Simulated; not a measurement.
# BNH3: results and run times by method

BNH3 has 5 atoms, and is taken here with a charge of +1 and with spin multiplicity 1. A run at the CCSD(T)/def2-TZVPP level (104 basis functions) needed 1.2 s, on 2 threads of an Arm Neoverse V2. Every run below took under ten seconds.

Neighbour distances: B–N 1.59 Å, N–H 1.03 Å. Single points, run with an electronic-structure code. Settings: def2-TZVPP (104 functions). Each one ran with 2 threads of an Arm Neoverse V2.

| Method | Energy (hartree) | Correlation energy (hartree) | HOMO–LUMO gap (eV) | Wall time | Notes |
| --- | --- | --- | --- | --- | --- |
| PBE-D4 | −80.93172 | – | – | 0.50 s |  |
| r²SCAN-D4 | −80.99070 | – | – | 1.1 s |  |
| B3LYP-D4 | −81.05518 | – | – | 0.55 s |  |
| PBE0-D4 | −80.94304 | – | 5.41 | 0.55 s |  |
| ωB97M-V | −81.01481 | – | – | 1.8 s |  |
| CCSD(T) | −80.88315 | −0.32035 | – | 1.2 s | 2 frozen orbitals |

With matching settings and hardware, ωB97M-V took about 1.7 times as long as r²SCAN-D4, and CCSD(T) about 1.1 times. No ratio to r²SCAN-D4 is drawn for B3LYP-D4 or PBE0-D4, because of a very short run.

The CCSD(T) run was launched with `dft run in.yaml --threads 2 --pin off --events-out ev --progress --plain --max-ram 4352MiB`.

Each time is the wall time of a single run on a shared host, where other jobs can slow it. The times of the program are those of a development build of December 2026. Unless noted, its times include a search for a lower state from other starts. Results belong to these settings; their convergence is not shown here.
